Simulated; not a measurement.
# Timings for C5H6O4: r²SCAN, CCSD(T) and more

C5H6O4 (SMILES CC(=CC(=O)O)OC=O) has 15 atoms, and is taken here as neutral and with spin multiplicity 1. A run at the CCSD(T)/def2-SVP level (156 basis functions) needed 3.0 min, on 2 threads of an Intel Xeon at 2.5 GHz (Skylake/Cascade Lake). Every run below took under five minutes.

Neighbour distances: C–O 1.19 to 1.37 Å, C–C 1.35 to 1.49 Å, O–H 0.97 Å, C–H 1.09 to 1.11 Å. Single points, computed with an electronic-structure code. Each run used 2 threads of an Intel Xeon at 2.5 GHz (Skylake/Cascade Lake).
- MP2 (def2-TZVPP, 363 functions; 9 frozen orbitals): 51 s; energy −494.21349 hartree, correlation energy −1.72101 hartree
- CCSD(T) (def2-SVP, 156 functions; 9 frozen orbitals): 3.0 min; energy −493.38572 hartree, correlation energy −1.47327 hartree

No ratio is drawn from the two times, since the runs differ in settings.

Another geometry was used too. Neighbour distances: C–O 1.19 to 1.38 Å, C–C 1.34 to 1.49 Å, O–H 0.97 Å, C–H 1.08 to 1.10 Å. Single point, run with an electronic-structure code. Settings: def2-SVP (156 functions); no search from other starts. r²SCAN-D4 took 6.6 s on 2 threads of an Intel Xeon at 2.5 GHz (Skylake/Cascade Lake). Result: energy −494.41701 hartree, HOMO–LUMO gap 4.51 eV.

The CCSD(T)/def2-SVP run was launched with `dft run input.yaml --threads 2 --pin off --max-ram 5220MiB --events-out events.jsonl --progress --plain --runs-dir runs`.

Each time is the wall time of a single run on a host shared with other jobs, which makes it rough. The program was a development build of December 2026, and later builds may differ in speed. Unless noted, its times include a search for a lower state from other starts. Results belong to these settings; their convergence is not shown here.
